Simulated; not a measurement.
# C3H10N2 at 11 levels of theory: results, times and hardware

C3H10N2 (SMILES NCCCN) has 15 atoms, and is taken here as neutral and with spin multiplicity 1. A run at the CCSD(T)/def2-TZVPP level (295 basis functions) finished in 3.1 min, on 4 threads of an Intel Xeon 6975P-C (Granite Rapids). Every run below took under five minutes.

Neighbour distances: C–N 1.46 Å, C–C 1.52 Å, N–H 1.01 Å, C–H 1.09 to 1.10 Å. Single points, computed with an electronic-structure code. Each run used 4 threads of an Intel Xeon 6975P-C (Granite Rapids).

| Method | Basis | Energy (hartree) | Correlation energy (hartree) | HOMO–LUMO gap (eV) | Dipole (D) | Wall time | Notes |
| --- | --- | --- | --- | --- | --- | --- | --- |
| LDA | def2-TZVPP (295 functions) | −227.88362 | – | 5.23 | – | 1.0 s |  |
| revPBE-D4 | def2-TZVPP (295 functions) | −229.88270 | – | 5.28 | – | 1.4 s |  |
| B97M-V | def2-TZVPP (295 functions) | −229.90607 | – | 5.95 | – | 5.5 s |  |
| r²SCAN-D4 | def2-TZVPP (295 functions) | −229.78596 | – | 6.36 | 1.42 | 3.0 s | also forces |
| HSE06-D4 | def2-TZVPP (295 functions) | −229.64326 | – | 6.78 | – | 2.4 s |  |
| PBE0-D4 | def2-TZVPP (295 functions) | −229.65736 | – | 7.56 | – | 2.0 s |  |
| r²SCAN0-D4 | def2-TZVPP (295 functions) | −229.76465 | – | 8.30 | – | 3.0 s |  |
| PBE-QIDH | def2-TZVPP (295 functions) | −229.62045 | – | – | – | 4.0 s | 5 frozen orbitals |
| MP2 | def2-QZVPP (585 functions) | −229.43834 | −1.02348 | – | – | 22 s | 5 frozen orbitals |
| RPA@PBE | def2-TZVPP (295 functions) | −229.93323 | −1.57647 | – | – | 4.1 s | 5 frozen orbitals |
| CCSD(T) | def2-TZVPP (295 functions) | −229.44972 | −1.04625 | – | – | 3.1 min | 5 frozen orbitals |

On like hardware and at like settings, PBE-QIDH/def2-TZVPP took about 4.0 times as long as LDA/def2-TZVPP, RPA@PBE/def2-TZVPP about 4.1 times and CCSD(T)/def2-TZVPP about 180 times. No ratio to LDA/def2-TZVPP is drawn for r²SCAN-D4/def2-TZVPP or MP2/def2-QZVPP, since the runs differ in settings.

Each time is the wall time of a single run on a shared host, where other jobs can slow it. The program was a development build of December 2026, and later builds may differ in speed. Unless noted, its times include a search for a lower state from other starts. The results hold for the settings shown, and need not be converged.
